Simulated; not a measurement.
# ZrNH3OF2 at 3 levels of theory: results, times and hardware

ZrNH3OF2 has 8 atoms, and is taken here as neutral and with spin multiplicity 1. A geometry optimisation at the PBE0-D4/def2-TZVP level (182 basis functions) needed 29 s, on 4 threads of an Arm Neoverse V2. Every run below took under a minute.

Neighbour distances include: Zr–F 1.87 to 1.88 Å, Zr–O 1.87 Å, Zr–N 2.01 Å, Zr–H 2.52 Å. Single points, computed with an electronic-structure code. Hardware for each run: 2 threads of an AMD EPYC (Zen 3).

| Method | Basis | Energy (hartree) | Wall time | Notes |
| --- | --- | --- | --- | --- |
| r²SCAN-D4 | def2-SVP (102 functions) | −378.40393 | 4.8 s | no search from other starts; core potential |
| HF | STO-3G (50 functions) | −3828.93209 | 1.4 s |  |

No ratio is drawn from the two times, since the runs differ in settings.

Neighbour distances at the start include: Zr–F 1.87 to 1.88 Å, Zr–O 1.87 Å, Zr–N 2.01 Å, Zr–H 2.52 Å. Geometry optimisation, computed with an electronic-structure code. Settings: def2-TZVP (182 functions); core potential. PBE0-D4 took 29 s on 4 threads of an Arm Neoverse V2. Result: energy −378.60945 hartree, dipole 2.84 D.

The PBE0-D4/def2-TZVP run was launched with `dft run in.yaml --threads 4 --pin off --events-out ev --progress --plain --max-ram 10444MiB`.

Times are wall-clock times, each measured once on a shared host, where other jobs can slow it. The times of the program are those of a development build of December 2026. Unless noted, its times include a search for a lower state from other starts. The results hold for the settings shown, and need not be converged.
